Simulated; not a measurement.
# What PBE and B2GP-PLYP cost for C2H8FGaO

C2H8FGaO has 13 atoms, and is taken here with a charge of −1 and with spin multiplicity 2. A run at the B2GP-PLYP/aug-cc-pVTZ level (427 basis functions) needed 2.5 min, on 4 threads of an Intel Xeon 6975P-C (Granite Rapids). Every run below took under five minutes.

Neighbour distances include: Ga–F 1.82 Å, Ga–O 2.18 Å, Ga–C 1.96 Å, O–H 0.96 to 0.97 Å. Single points, computed with an electronic-structure code. Settings: unrestricted. Hardware for each run: 4 threads of an Intel Xeon 6975P-C (Granite Rapids).

| Method | Basis | Energy (hartree) | Wall time | Notes |
| --- | --- | --- | --- | --- |
| PBE | def2-TZVP (220 functions) | −2180.49984 | 3.3 s | also forces |
| B2GP-PLYP | aug-cc-pVTZ (427 functions) | −2180.43100 | 2.5 min | 13 frozen orbitals |

No cost ratio is given, since the runs differ in settings.

The B2GP-PLYP/aug-cc-pVTZ run was launched with `dft run in.yaml --threads 4 --pin off --events-out ev --progress --plain --max-ram 11315MiB`.

Each time is the wall time of a single run on a shared host, where other jobs can slow it. The program was a development build of December 2026, and later builds may differ in speed. Unless noted, its times include a search for a lower state from other starts. Results belong to these settings; their convergence is not shown here.
